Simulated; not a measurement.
# The cost of calculations on ZnGaSi2H3

ZnGaSi2H3 has 7 atoms, and is taken here as neutral and with spin multiplicity 1. A run at the r²SCAN-D4/def2-SVP level (114 basis functions) took 1.5 s, on 2 threads of an Intel Xeon 6975P-C (Granite Rapids).

Neighbour distances: Zn–Ga 2.88 Å, Ga–Si 2.70 Å, Si–Si 2.22 Å, Si–H 1.47 to 1.48 Å. No bond of normal length joins ZnGaSi2H2 and H, which come within 2.20 Å. Single points, run with an electronic-structure code. Each one ran with 2 threads of an Intel Xeon 6975P-C (Granite Rapids).
- r²SCAN-D4 (def2-SVP, 114 functions; no search from other starts): 1.5 s; energy −4284.15408 hartree, HOMO–LUMO gap 1.37 eV
- HF (STO-3G, 57 functions): 3.3 s; energy −4230.77029 hartree

No cost ratio is given, since the runs differ in settings.

The r²SCAN-D4/def2-SVP run was launched with `dft run input.yaml --threads 2 --pin off --max-ram 4350MiB --events-out events.jsonl --progress --plain --runs-dir runs`.

Times are wall-clock times, each measured once on a shared host, where other jobs can slow it. The times of the program are those of a development build of December 2026. Unless noted, its times include a search for a lower state from other starts. The results hold for the settings shown, and need not be converged.
